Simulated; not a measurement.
# C3H5BSe at 11 levels of theory: results, times and hardware

C3H5BSe (SMILES C=CBC=[Se]) has 10 atoms, and is taken here as neutral and with spin multiplicity 1. A run at the CCSD(T)/def2-TZVPP level (242 basis functions) took 3.5 min, on 4 threads of an Arm Neoverse V2.

Neighbour distances include: C–Se 1.76 Å, C–C 1.34 Å, B–C 1.53 to 1.55 Å, C–H 1.09 Å. Single points, run with an electronic-structure code. Hardware for each run: 4 threads of an Arm Neoverse V2.

| Method | Basis | Energy (hartree) | Correlation energy (hartree) | HOMO–LUMO gap (eV) | Dipole (D) | Wall time | Notes |
| --- | --- | --- | --- | --- | --- | --- | --- |
| LDA | def2-TZVPP (242 functions) | −2538.90879 | – | 1.77 | – | 1.5 s |  |
| revPBE-D4 | def2-TZVPP (242 functions) | −2543.50757 | – | 1.85 | – | 2.4 s |  |
| B97M-V | def2-TZVPP (242 functions) | −2543.29579 | – | 2.24 | – | 12 s |  |
| r²SCAN-D4 | def2-TZVPP (242 functions) | −2543.61738 | – | 2.08 | 1.60 | 5.5 s | also forces |
| BHLYP-D4 | def2-TZVPP (242 functions) | −2543.62655 | – | 5.67 | – | 3.6 s |  |
| HSE06-D4 | def2-TZVPP (242 functions) | −2543.24905 | – | 2.96 | – | 3.9 s |  |
| PBE0-D4 | def2-TZVPP (242 functions) | −2543.25505 | – | 3.73 | – | 3.4 s |  |
| PBE-QIDH | def2-TZVPP (242 functions) | −2542.90465 | – | – | – | 7.5 s | 13 frozen orbitals |
| MP2 | def2-QZVPP (467 functions) | −2542.26930 | −1.18553 | – | – | 27 s | 13 frozen orbitals |
| RPA@PBE | def2-TZVPP (242 functions) | −2542.34654 | −1.37861 | – | – | 8.5 s | 13 frozen orbitals |
| CCSD(T) | def2-TZVPP (242 functions) | −2541.95377 | −0.92345 | – | – | 3.5 min | 13 frozen orbitals |

On like hardware and at like settings, PBE-QIDH/def2-TZVPP took about 5.0 times as long as LDA/def2-TZVPP, RPA@PBE/def2-TZVPP about 5.7 times and CCSD(T)/def2-TZVPP about 140 times. No ratio to LDA/def2-TZVPP is drawn for r²SCAN-D4/def2-TZVPP or MP2/def2-QZVPP, since the runs differ in settings.

The CCSD(T)/def2-TZVPP run was launched with `dft run in.yaml --threads 4 --pin off --events-out ev --progress --plain --max-ram 10444MiB`.

Each time is the wall time of a single run on a host shared with other jobs, which makes it rough. The program was a development build of December 2026, and later builds may differ in speed. Unless noted, its times include a search for a lower state from other starts. The results hold for the settings shown, and need not be converged.
